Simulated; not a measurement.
What PBE and CCSD(T) cost for C2H9NOSi

C2H9NOSi (SMILES CC(O)N[SiH3]) has 14 atoms, and is taken here as neutral and with spin multiplicity 1. A run at the CCSD(T)/def2-TZVPP level (292 basis functions) needed 4.7 min, on 4 threads of an Arm Neoverse V1.

Neighbour distances include: Si–N 1.72 Å, C–O 1.42 Å, C–N 1.44 Å, C–C 1.51 Å. Single points, computed with an electronic-structure code. Each one ran with 4 threads of an Arm Neoverse V1.

Method     Basis                       Energy (hartree)  Correlation energy (hartree)  HOMO–LUMO gap (eV)  Dipole (D)  Wall time  Notes
PBE-D4     def2-TZVPP (292 functions)  −500.80166        –                             5.21                0.61        3.1 s      also forces
r²SCAN-D4  def2-TZVPP (292 functions)  −501.06482        –                             5.97                0.63        6.0 s      also forces
B3LYP-D4   def2-TZVPP (292 functions)  −501.25505        –                             6.98                0.69        6.0 s      also forces
PBE0-D4    def2-TZVPP (292 functions)  −500.85017        –                             7.46                –           3.5 s
ωB97X-V    def2-TZVPP (292 functions)  −501.10026        –                             11.82               –           9.5 s
B2PLYP     def2-TZVPP (292 functions)  −500.91742        –                             –                   –           6.5 s      9 frozen orbitals
MP2        def2-QZVPP (568 functions)  −500.35399        −0.99703                      –                   –           33 s       9 frozen orbitals
CCSD(T)    def2-TZVPP (292 functions)  −500.35384        −1.01636                      –                   –           4.7 min    9 frozen orbitals

At the same numerical settings on the same kind of machine, r²SCAN-D4/def2-TZVPP took about 1.9 times as long as PBE-D4/def2-TZVPP, and B3LYP-D4/def2-TZVPP about 1.9 times. No ratio to PBE-D4/def2-TZVPP is drawn for the other higher levels, since the runs differ in settings.

The CCSD(T)/def2-TZVPP run was launched with:
    dft run in.yaml --threads 4 --pin off --events-out ev --progress --plain --max-ram 10444MiB

Times are wall-clock times, each measured once on a host shared with other jobs, which makes it rough. The times of the program are those of a development build of December 2026. Unless noted, its times include a search for a lower state from other starts. Results belong to these settings; their convergence is not shown here.
